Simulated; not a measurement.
# Timings for C3H6SSi: PBE, CCSD(T) and more

C3H6SSi (SMILES S[SiH2]C1=CC1) has 11 atoms, and is taken here as neutral and with spin multiplicity 1. A run at the CCSD(T)/def2-TZVPP level (261 basis functions) took 35 s, on 4 threads of an AMD EPYC 9R45 (Zen 5). Every run below took under a minute.

Neighbour distances include: Si–S 2.14 Å, Si–C 1.83 Å, C–C 1.30 to 1.52 Å, S–H 1.34 Å. Single points, run with an electronic-structure code. Hardware for each run: 4 threads of an AMD EPYC 9R45 (Zen 5).

| Method | Basis | Energy (hartree) | Correlation energy (hartree) | HOMO–LUMO gap (eV) | Dipole (D) | Wall time | Notes |
| --- | --- | --- | --- | --- | --- | --- | --- |
| PBE-D4 | def2-TZVPP (261 functions) | −805.14716 | – | 4.28 | 1.55 | 1.0 s | also forces |
| r²SCAN-D4 | def2-TZVPP (261 functions) | −805.49528 | – | 4.70 | 1.65 | 1.6 s | also forces |
| B3LYP-D4 | def2-TZVPP (261 functions) | −805.67732 | – | 5.97 | 1.60 | 1.8 s | also forces |
| PBE0-D4 | def2-TZVPP (261 functions) | −805.22179 | – | 6.39 | – | 1.1 s |  |
| ωB97X-V | def2-TZVPP (261 functions) | −805.48013 | – | 10.88 | – | 2.6 s |  |
| B2PLYP | def2-TZVPP (261 functions) | −805.26133 | – | – | – | 2.0 s | 13 frozen orbitals |
| MP2 | def2-QZVPP (491 functions) | −804.42756 | −0.83288 | – | – | 9.5 s | 13 frozen orbitals |
| CCSD(T) | def2-TZVPP (261 functions) | −804.43640 | −0.86695 | – | – | 35 s | 13 frozen orbitals |

With matching settings and hardware, r²SCAN-D4/def2-TZVPP took about 1.6 times as long as PBE-D4/def2-TZVPP, and B3LYP-D4/def2-TZVPP about 1.8 times. No ratio to PBE-D4/def2-TZVPP is drawn for the other higher levels, since the runs differ in settings.

The CCSD(T)/def2-TZVPP run was launched with `dft run in.yaml --threads 4 --pin off --events-out ev --progress --plain --max-ram 10444MiB`.

Times are wall-clock times, each measured once on a shared host, where other jobs can slow it. The program was a development build of December 2026, and later builds may differ in speed. Unless noted, its times include a search for a lower state from other starts. The results hold for the settings shown, and need not be converged.
